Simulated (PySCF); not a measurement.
# What BHandHLYP and B3LYP cost for C6H9

C6H9 (SMILES CC#CC[CH]C) has 15 atoms, and is taken here as neutral and with spin multiplicity 2. A run at the B3LYP-D3(BJ)/def2-TZVP level (240 basis functions) took 57 s in PySCF, on 1 thread of an Intel Xeon at 2.5 GHz.

Neighbour distances: C–C 1.20 to 1.48 Å, C–H 1.08 to 1.10 Å. Single points, computed with PySCF 2.14.0 (with in-house routines). Settings: unrestricted; density fitting. Each one ran with 1 thread of an Intel Xeon at 2.5 GHz.
- B3LYP-D3(BJ) (def2-TZVP, 240 functions): 57 s; energy −234.04801 hartree, dipole 0.28 D
- BHandHLYP (def2-SV(P), 102 functions): 29 s; energy −233.59081 hartree, dipole 0.23 D

No cost ratio is given, since the runs differ in settings.

Times are wall-clock times, each measured once on a shared host, where other jobs can slow it. The results hold for the settings shown, and need not be converged.
